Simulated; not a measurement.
CH9ClSi2: results and run times by method

CH9ClSi2 has 13 atoms, and is taken here as neutral and with spin multiplicity 1. A run at the CCSD(T)/def2-TZVPP level (283 basis functions) needed 43 s, on 8 threads of an Intel Xeon Platinum 8375C (Ice Lake). Every run below took under a minute.

Neighbour distances: Si–Cl 2.06 Å, Si–C 1.86 Å, Si–H 1.48 to 1.49 Å, C–H 1.09 Å. No bond of normal length joins CH5ClSi and SiH4, which come within 2.88 Å. The geometry need not be a minimum. Single points, computed with an electronic-structure code. Each run used 8 threads of an Intel Xeon Platinum 8375C (Ice Lake).

Method     Basis                       Energy (hartree)  Correlation energy (hartree)  HOMO–LUMO gap (eV)  Wall time  Notes
LDA        def2-TZVPP (283 functions)  −1078.51884       –                             –                   0.75 s
PBE-D4     def2-TZVPP (283 functions)  −1082.23089       –                             –                   0.95 s
B97M-V     def2-TZVPP (283 functions)  −1082.52653       –                             –                   3.3 s
r²SCAN-D4  def2-TZVPP (283 functions)  −1082.67842       –                             –                   1.8 s
HF         STO-3G (41 functions)       −1068.47817       –                             –                   0.10 s
B3LYP-D4   def2-TZVPP (283 functions)  −1082.87762       –                             –                   1.4 s
PBE0-D4    def2-TZVPP (283 functions)  −1082.34312       –                             9.17                1.6 s
ωB97M-V    def2-TZVPP (283 functions)  −1082.67631       –                             –                   3.4 s
B2PLYP     def2-TZVPP (283 functions)  −1082.37138       –                             –                   2.5 s      16 frozen orbitals
MP2        def2-QZVPP (537 functions)  −1081.29848       −0.69441                      –                   9.5 s      16 frozen orbitals
RPA@PBE    def2-TZVPP (283 functions)  −1081.70455       −1.18982                      –                   2.4 s      16 frozen orbitals
CCSD(T)    def2-TZVPP (283 functions)  −1081.31564       −0.74496                      –                   43 s       16 frozen orbitals

On like hardware and at like settings, B2PLYP/def2-TZVPP took about 0.74 times as long as B97M-V/def2-TZVPP, RPA@PBE/def2-TZVPP about 0.71 times and CCSD(T)/def2-TZVPP about 13 times. A ratio under one can come from fewer iterations or a quieter host. No ratio to B97M-V/def2-TZVPP is drawn for MP2/def2-QZVPP, since the runs differ in settings.

The CCSD(T)/def2-TZVPP run was launched with:
    dft run in.yaml --threads 8 --pin off --events-out ev --progress --plain --max-ram 19148MiB

Times are wall-clock times, each measured once on a shared host, where other jobs can slow it. The program was a development build of December 2026, and later builds may differ in speed. Unless noted, its times include a search for a lower state from other starts. Results belong to these settings; their convergence is not shown here.
